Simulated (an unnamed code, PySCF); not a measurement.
# What PBE and CCSD(T) cost for C3H4N2

C3H4N2 has 9 atoms, and is taken here with a charge of +1 and with spin multiplicity 2. A run at the CCSD(T)/cc-pVDZ level (90 basis functions) took 91 s in the unnamed code, on 1 thread of an Arm Neoverse V2.

Neighbour distances include: N–N 1.33 Å, C–N 1.32 to 1.35 Å, C–C 1.37 to 1.41 Å, N–H 1.00 Å. Single points, computed with the unnamed code. Settings: cc-pVDZ (90 functions); unrestricted. Each one ran with 1 thread of an Arm Neoverse V2.

| Method | Energy (hartree) | Correlation energy (hartree) | Wall time | Notes |
| --- | --- | --- | --- | --- |
| PBE | −225.60303 | – | 13 s |  |
| SVWN5 | −223.91694 | – | 6.6 s |  |
| r²SCAN | −225.75225 | – | 30 s |  |
| HF | −224.52718 | – | 6.3 s |  |
| B3LYP | −225.87258 | – | 17 s |  |
| HSE06 | −225.60605 | – | 18 s |  |
| PBE0 | −225.61758 | – | 20 s |  |
| B2PLYP | −225.64184 | – | 21 s | 5 frozen orbitals |
| MP2 | −225.18001 | −0.65283 | 6.3 s | 5 frozen orbitals |
| RPA@PBE | −225.53940 | −1.06026 | 28 s | 5 frozen orbitals |
| CCSD(T) | −225.25528 | −0.72810 | 91 s | 5 frozen orbitals |

No ratio to PBE is drawn for the higher levels, because of different settings or searches for a lower state. ⟨S²⟩ of the unrestricted determinant reaches 0.93, against 0.75 for a pure spin state. MP2 gives 90 % of the correlation energy of CCSD(T).

Another geometry was used too. Neighbour distances include: N–N 1.38 Å, C–N 1.30 to 1.32 Å, C–C 1.41 to 1.46 Å, N–H 1.02 Å. Single points, run with PySCF 2.14.0 (with in-house routines). Settings: unrestricted; density fitting.

| Method | Basis | Energy (hartree) | Notes |
| --- | --- | --- | --- |
| LDA | def2-TZVP (179 functions) | −224.00428 |  |
| TPSS | 6-311+G** (134 functions) | −226.07053 | continuum solvent, acetonitrile |
| PBE0-D3(BJ) | def2-TZVP (179 functions) | −225.69416 |  |

At the same numerical settings on the same kind of machine, PBE0-D3(BJ)/def2-TZVP took about as long as LDA/def2-TZVP. No ratio to LDA/def2-TZVP is drawn for TPSS/6-311+G**, since the runs differ in hardware and settings.

The CCSD(T)/cc-pVDZ run was launched with `dft run in.yaml --threads 1 --pin off --max-ram 3480MiB --events-out events.jsonl --progress --plain --runs-dir runs`.

Times are wall-clock times, each measured once on a host shared with other jobs, which makes it rough. The times of the unnamed code are those of a development build of December 2026. Unless noted, its times include a search for a lower state from other starts. Results belong to these settings; their convergence is not shown here.
